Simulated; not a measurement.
# What HF and r²SCAN cost for C2H8BSeZn

C2H8BSeZn (SMILES BC(C)[SeH+][ZnH]) has 13 atoms, and is taken here with a charge of +1 and with spin multiplicity 1. A run at the r²SCAN-D4/def2-SVP level (145 basis functions) finished in 6.3 s, on 2 threads of an Intel Xeon at 2.5 GHz (Skylake/Cascade Lake). Every run below took under ten seconds.

Neighbour distances include: Zn–Se 2.57 Å, C–Se 2.03 Å, C–C 1.52 Å, B–C 1.56 Å. Single points, computed with an electronic-structure code. Hardware for each run: 2 threads of an Intel Xeon at 2.5 GHz (Skylake/Cascade Lake).

| Method | Basis | Energy (hartree) | Wall time | Notes |
| --- | --- | --- | --- | --- |
| r²SCAN-D4 | def2-SVP (145 functions) | −4285.82806 | 6.3 s | no search from other starts |
| HF | STO-3G (59 functions) | −4234.44174 | 5.4 s |  |

No ratio is drawn from the two times, since the runs differ in settings.

The r²SCAN-D4/def2-SVP run was launched with `dft run input.yaml --threads 2 --pin off --max-ram 4350MiB --events-out events.jsonl --progress --plain --runs-dir runs`.

Times are wall-clock times, each measured once on a shared host, where other jobs can slow it. The times of the program are those of a development build of December 2026. Unless noted, its times include a search for a lower state from other starts. The results hold for the settings shown, and need not be converged.
